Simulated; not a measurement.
# CH3S2 at 6 levels of theory: results, times and hardware

CH3S2 has 6 atoms, and is taken here as neutral and with spin multiplicity 2. A run at the CCSD(T)/def2-TZVPP level (157 basis functions) took 79 s, on 2 threads of an Arm Neoverse V1.

Neighbour distances: C–S 1.55 Å, S–H 1.34 Å, C–H 1.09 Å. No bond of normal length joins CHS and H2S, which come within 3.48 Å. Single points, computed with an electronic-structure code. Settings: def2-TZVPP (157 functions); unrestricted. Hardware for each run: 2 threads of an Arm Neoverse V1.

| Method | Energy (hartree) | Correlation energy (hartree) | Wall time | Notes |
| --- | --- | --- | --- | --- |
| PBE-D4 | −835.84693 | – | 3.0 s |  |
| r²SCAN-D4 | −836.16012 | – | 7.0 s |  |
| B3LYP-D4 | −836.28655 | – | 4.1 s |  |
| PBE0-D4 | −835.91072 | – | 4.2 s |  |
| ωB97M-V | −836.16942 | – | 14 s |  |
| CCSD(T) | −835.20669 | −0.57044 | 79 s | 11 frozen orbitals |

No ratio to PBE-D4 is drawn for the higher levels, because of different settings or searches for a lower state. ⟨S²⟩ of the unrestricted determinant reaches 0.99, against 0.75 for a pure spin state. The T1 diagnostic reaches 0.045, so coupled cluster is less dependable here than usual.

The CCSD(T) run was launched with `dft run in.yaml --threads 2 --pin off --events-out ev --progress --plain --max-ram 4352MiB`.

Times are wall-clock times, each measured once on a shared host, where other jobs can slow it. The times of the program are those of a development build of December 2026. Unless noted, its times include a search for a lower state from other starts. The results hold for the settings shown, and need not be converged.
